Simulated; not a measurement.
# What PBE and PBE0 cost for Sn31PH44

Sn31PH44 has 76 atoms, and is taken here with a charge of +1 and with spin multiplicity 1. A run at the PBE0-D4/def2-SVP level (1044 basis functions) finished in 16 s, on one NVIDIA H100 GPU and 11 threads of an AMD EPYC 7R13 (Zen 3). Every run below took under a minute.

Neighbour distances: Sn–Sn 2.79 to 2.84 Å, Sn–P 2.53 to 2.55 Å, Sn–H 1.72 to 1.73 Å. Single points, computed with an electronic-structure code. Settings: def2-SVP (1044 functions); no search from other starts; density fitting; core potential. Each run used one NVIDIA H100 GPU and 11 threads of an AMD EPYC 7R13 (Zen 3).

| Method | Energy (hartree) | HOMO–LUMO gap (eV) | Wall time | Notes |
| --- | --- | --- | --- | --- |
| PBE-D4 | −7011.12207 | 0.37 | 11 s | started from an earlier run |
| B97M-V | −7011.16718 | 0.45 | 16 s | started from an earlier run |
| PBE0-D4 | −7011.52580 | 1.43 | 16 s |  |

No ratio to PBE-D4 is drawn for B97M-V or PBE0-D4, because of different settings or a start from an earlier run.

The PBE0-D4 run was launched with `dft run in.yaml --threads 11 --pin off --events-out ev --progress --plain --max-ram 174080MiB --backend cuda --devices 0, --max-vram 75GiB`.

Each time is the wall time of a single run on a shared host, where other jobs can slow it. The program was a development build of December 2026, and later builds may differ in speed. Results belong to these settings; their convergence is not shown here.
